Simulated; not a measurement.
# C8H20O4Sn: results and run times by method

C8H20O4Sn has 33 atoms, and is taken here with a charge of −1 and with spin multiplicity 2. A run at the PBE0-D4/def2-SVP level (294 basis functions) needed 22 s, on 4 threads of an Arm Neoverse V2. Every run below took under a minute.

Neighbour distances: Sn–O 2.00 Å, C–O 1.43 Å, C–C 1.52 Å, C–H 1.11 to 1.12 Å. Single points, run with an electronic-structure code. Settings: def2-SVP (294 functions); unrestricted; no search from other starts; core potential. Each one ran with 4 threads of an Arm Neoverse V2.

| Method | Energy (hartree) | Wall time | Notes |
| --- | --- | --- | --- |
| PBE-D4 | −830.91281 | 13 s | started from an earlier run |
| PBE0-D4 | −830.96625 | 22 s |  |

No ratio is drawn from the two times, since the runs differ in settings. The highest filled level lies above zero in at least one run, where the extra charge is then held only by the finite basis.

The PBE0-D4 run was launched with `dft run in.yaml --threads 4 --pin off --events-out ev --progress --plain --max-ram 6963MiB`.

Each time is the wall time of a single run on a host shared with other jobs, which makes it rough. The times of the program are those of a development build of December 2026. The results hold for the settings shown, and need not be converged.
